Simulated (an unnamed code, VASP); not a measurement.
# MoBiP3 at 2 levels of theory: results, times and hardware

The system is a crystal of composition MoBiP3. A relaxation of cell and atoms at the r²SCAN+rVV10 level (10 atoms, 8×8×4 k mesh) took 4.9 min in the unnamed code, on 4 threads of an Arm Neoverse V1.

Starting cell: 10 atoms, space group Cmcm, edges of 6.329, 6.329 and 9.500 Å, angles of 90°, 90° and 150.2°, 18.94 Å³ per atom. Relaxation of cell and atoms, computed with the unnamed code. Settings: plane waves to 500 eV with PAW; an 8×8×4 k mesh; no spin polarisation. r²SCAN+rVV10 took 4.9 min on 4 threads of an Arm Neoverse V1. Result: relaxed volume 19.61 Å³/atom, no gap.

The cell is the same as at the start above. Single point with forces and stress, computed with VASP 6.6.1. Settings: plane waves to 500 eV with PAW (Bi_d, Mo_sv, P); a 6×6×2 k mesh; no spin polarisation; PBEsol. Result: no gap, pressure 0.1 GPa, largest force 0.011 eV/Å.

The r²SCAN+rVV10 run was launched with `dft run input.yaml --threads 4 --pin off --max-ram 4608MiB --backend cpu --events-out ev --progress --plain --runs-dir out`.

Times are wall-clock times, each measured once on a shared host, where other jobs can slow it. The unnamed code was a development build of December 2026, and later builds may differ in speed. The results hold for the settings shown, and need not be converged.
